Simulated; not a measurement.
# What HF and r²SCAN cost for Si2NH3

Si2NH3 (SMILES [N-]=[SiH][SiH2]) has 6 atoms, and is taken here with a charge of −1 and with spin multiplicity 2. A run at the r²SCAN-D4/def2-SVPD level (92 basis functions) took 3.6 s, on 2 threads of an Arm Neoverse V2. Every run below took under ten seconds.

Neighbour distances: Si–Si 2.27 Å, Si–N 1.59 Å, Si–H 1.50 to 1.54 Å. Single points, computed with an electronic-structure code. Settings: unrestricted. Each one ran with 2 threads of an Arm Neoverse V2.

| Method | Basis | Energy (hartree) | Wall time | Notes |
| --- | --- | --- | --- | --- |
| r²SCAN-D4 | def2-SVPD (92 functions) | −635.15456 | 3.6 s | no search from other starts |
| HF | STO-3G (26 functions) | −626.38656 | 0.30 s |  |

No cost ratio is given, since the runs differ in settings. ⟨S²⟩ of the unrestricted determinant reaches 1.33, against 0.75 for a pure spin state.

The r²SCAN-D4/def2-SVPD run was launched with `dft run input.yaml --threads 2 --pin off --max-ram 4350MiB --events-out events.jsonl --progress --plain --runs-dir runs`.

Each time is the wall time of a single run on a host shared with other jobs, which makes it rough. The times of the program are those of a development build of December 2026. Unless noted, its times include a search for a lower state from other starts. The results hold for the settings shown, and need not be converged.
